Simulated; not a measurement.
# Timings for MoOsSe2S2: PBE and r²SCAN

The system is a crystal of composition MoOsSe2S2. A run at the r²SCAN level (6 atoms, 12×12×4 k mesh) needed 9.0 min, on 1 thread of an Intel Xeon at 2.7 GHz. Every run below took under ten minutes.

Cell: 6 atoms, space group P-6m2, edges of 3.187, 3.187 and 13.482 Å, angles of 90°, 90° and 120°, 19.77 Å³ per atom. Single points with forces, stress, bands on a path, DOS, Bader charges, populations and fields on a grid, computed with an electronic-structure code. Settings: a 12×12×4 k mesh. Hardware for each run: 1 thread of an Intel Xeon at 2.7 GHz.

| Method | Basis | Gap (eV) | Pressure (GPa) | Largest force (eV/Å) | Net moment (μB) | Wall time | Notes |
| --- | --- | --- | --- | --- | --- | --- | --- |
| PBE-D3(BJ) | PAW, 420 eV | none | 0.0 | 0.001 | – | 2.8 min | no spin polarisation; started from an earlier run |
| r²SCAN | PAW, 500 eV | none | 2.5 | 0.486 | 1.02 | 9.0 min | spin-polarised |

No ratio is drawn from the two times, since the runs differ in settings.

The r²SCAN run was launched with `dft run input.yaml --threads 1 --pin off --max-ram 2560MiB --backend cpu --events-out ev --progress --plain --runs-dir out`.

Times are wall-clock times, each measured once on a shared host, where other jobs can slow it. The program was a development build of December 2026, and later builds may differ in speed. With spin, its times can include a search for a lower state. Some runs may not have reached the lowest state. The results hold for the settings shown, and need not be converged.
